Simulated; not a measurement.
# How long does HSE06 take for Si127Te?

The system is a supercell of composition Si127Te with a charge of −1 per cell. A run at the HSE06 level (128 atoms, 1×1×1 shifted k mesh) took 2.4 min, on one NVIDIA GB200 GPU and 8 threads of an Arm Neoverse V2. Every run below took under five minutes.

Cell: 128 atoms, edges of 15.366 Å, angles of 60°, 20.04 Å³ per atom. Single point with forces, populations and analysis of states, computed with an electronic-structure code. Settings: plane waves to 420 eV with PAW; a 1×1×1 shifted k mesh; spin-polarised; symmetry off. HSE06 took 2.4 min on one NVIDIA GB200 GPU and 8 threads of an Arm Neoverse V2. Result: largest force 0.162 eV/Å.

At one k point in this cell, the results of HSE06 may be off.

Starting cell: 128 atoms, edges of 15.366 Å, angles of 60°, 20.04 Å³ per atom. Its atoms' positions may differ from those above. Relaxation of the atoms, computed with an electronic-structure code. Further output: populations. Settings: plane waves to 420 eV with PAW; a 1×1×1 shifted k mesh; spin-polarised; symmetry off. PBEsol took 9.5 s on one NVIDIA GB200 GPU and 8 threads of an Arm Neoverse V2. Result: no gap, net moment 0.03 μB.

The HSE06 run was launched with `dft run in.yaml --threads 8 --pin off --max-ram 118750MiB --runs-dir r --events-out ev --progress --plain --backend cuda --devices 0, --max-vram 170GiB`.

Each time is the wall time of a single run on a host shared with other jobs, which makes it rough. Other jobs may have used the GPU too. The program was a development build of December 2026, and later builds may differ in speed. With spin, its times can include a search for a lower state. The 1×1×1 mesh is coarse, and a denser one would cost more. Some runs may not have reached the lowest state. Results belong to these settings; their convergence is not shown here.
